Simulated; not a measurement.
# How long does HSE06 take for In32SnP31?

The system is a supercell of composition In32SnP31 with a charge of +1 per cell. A run at the HSE06 level (64 atoms, 1×1×1 shifted k mesh) took 56 s, on one NVIDIA GB200 GPU and 8 threads of an Arm Neoverse V2. Every run below took under a minute.

Cell: 64 atoms, edges of 11.756 Å, angles of 90°, 25.39 Å³ per atom. Single point with forces, populations and analysis of states, computed with an electronic-structure code. Settings: plane waves to 420 eV with PAW; a 1×1×1 shifted k mesh; spin-polarised; symmetry off. HSE06 took 56 s on one NVIDIA GB200 GPU and 8 threads of an Arm Neoverse V2. Result: largest force 0.286 eV/Å.

At one k point in this cell, the results of HSE06 may be off.

Starting cell: 64 atoms, edges of 11.756 Å, angles of 90°, 25.39 Å³ per atom. Its atoms' positions may differ from those above. Relaxation of the atoms, run with an electronic-structure code. Further output: populations. Settings: plane waves to 420 eV with PAW; a 1×1×1 shifted k mesh; no spin polarisation; symmetry off. PBEsol took 9.0 s on one NVIDIA GB300 GPU and 8 threads of an Arm Neoverse V2. Result: no gap.

The HSE06 run was launched with `dft run in.yaml --threads 8 --pin off --max-ram 118750MiB --runs-dir r --events-out ev --progress --plain --backend cuda --devices 0, --max-vram 170GiB`.

Times are wall-clock times, each measured once on a shared host, where other jobs can slow it. Other jobs may have used the GPU too. The program was a development build of December 2026, and later builds may differ in speed. With spin, its times can include a search for a lower state. The 1×1×1 mesh is coarse, and a denser one would cost more. The results hold for the settings shown, and need not be converged.
